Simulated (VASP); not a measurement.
# What PBE and HSE06 cost for Cs2ZnSiCl6

The system is a crystal of composition Cs2ZnSiCl6. A run at the HSE06 level (10 atoms, 2×2×2 k mesh) finished in 9.0 min in VASP, with 1 MPI rank on an Intel Xeon Platinum 8259CL (Cascade Lake). Every run below took under ten minutes.

Cell: 10 atoms, space group Fm-3m, edges of 7.312 Å, angles of 60°, 27.64 Å³ per atom. Single points with forces and stress, run with VASP 6.6.1. Settings: no spin polarisation.

| Method | Basis | k mesh | Gap (eV) | Pressure (GPa) | Largest force (eV/Å) | Wall time | Hardware | Notes |
| --- | --- | --- | --- | --- | --- | --- | --- | --- |
| PBE | PAW (Cl, Cs_sv, Si, Zn), 500 eV | 5×5×5 | 0.90 | −0.1 | 0.446 | 2.0 min | 1 MPI rank, Intel Xeon Platinum 8488C (Sapphire Rapids) |  |
| HSE06 | PAW (Cl, Cs_sv, Si, Zn), 400 eV | 2×2×2 | 1.45 | −0.5 | 0.692 | 9.0 min | 1 MPI rank, Intel Xeon Platinum 8259CL (Cascade Lake) | PRECFOCK = Fast; also fields on a grid |

No ratio is drawn from the two times, since the runs differ in hardware and settings. The time of HSE06 includes a first step with PBE, which took 37 s. A busy host probably lengthened the run of PBE.

Each step of the HSE06 run was launched with `mpirun -np 1 vasp_std > vasp.out`.

Each time is the wall time of a single run on a host shared with other jobs, which makes it rough. Gaps are read on the k mesh, which can miss the band edges. Results belong to these settings; their convergence is not shown here.
